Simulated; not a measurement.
# What PBE and r²SCAN cost for CsH

The system is a periodic cell of composition CsH. A run at the r²SCAN level (6 atoms, 6×6×4 k mesh) took 70 s, on 1 thread of an Arm Neoverse N1, building on an earlier run. Every run below took under five minutes.

Cell: 6 atoms, edges of 4.553, 4.553 and 11.121 Å, angles of 90°, 90° and 120°, 33.27 Å³ per atom. Single points, computed with an electronic-structure code. Settings: a 6×6×4 k mesh; no spin polarisation. Each run used 1 thread of an Arm Neoverse N1.

| Method | Basis | Gap (eV) | Pressure (GPa) | Wall time | Notes |
| --- | --- | --- | --- | --- | --- |
| PBE | PAW, 420 eV | 2.36 | 0.0 | 2.6 min | also forces, stress, bands on a path, DOS, Bader charges and populations |
| r²SCAN | PAW, 500 eV | 2.71 | – | 70 s | started from an earlier run; also analysis of states |

No cost ratio is given, since the runs differ in settings.

The r²SCAN run was launched with `dft run input.yaml --threads 1 --pin off --max-ram 2560MiB --backend cpu --events-out ev --progress --plain --runs-dir out`.

Times are wall-clock times, each measured once on a host shared with other jobs, which makes it rough. The times of the program are those of a development build of December 2026. Gaps are read on the k mesh, which can miss the band edges. The results hold for the settings shown, and need not be converged.
